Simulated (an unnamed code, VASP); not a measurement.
How long does r²SCAN take for BeTeSe4?

The system is a crystal of composition BeTeSe4. A relaxation of cell and atoms at the r²SCAN+rVV10 level (6 atoms, 4×4×6 k mesh) finished in 41 min in VASP, with 1 MPI rank on an Intel Xeon (Emerald Rapids).

Starting cell: 6 atoms, space group Cmmm, edges of 6.003, 6.003 and 3.884 Å, angles of 90°, 90° and 91.7°, 23.31 Å³ per atom. Relaxation of cell and atoms, run with VASP 6.6.1. Settings: plane waves to 660 eV with PAW (Be, Se, Te); a 4×4×6 k mesh; no spin polarisation. r²SCAN+rVV10 took 41 min with 1 MPI rank on an Intel Xeon (Emerald Rapids). Result: relaxed volume 23.68 Å³/atom, no gap.

The time of r²SCAN+rVV10 includes a first relaxation with PBE, which took 7.1 min.

Starting cell: 6 atoms, space group Cmmm, edges of 6.255, 6.255 and 4.190 Å, angles of 90°, 90° and 91.4°, 27.32 Å³ per atom. Relaxation of cell and atoms, computed with the unnamed code. Settings: plane waves to 420 eV with PAW; a 4×4×6 k mesh; no spin polarisation; PBEsol. Result: relaxed volume 23.31 Å³/atom, no gap.

Each step of the r²SCAN+rVV10 run was launched with:
    mpirun -np 1 vasp_std > vasp.out

Times are wall-clock times, each measured once on a shared host, where other jobs can slow it. Results belong to these settings; their convergence is not shown here.
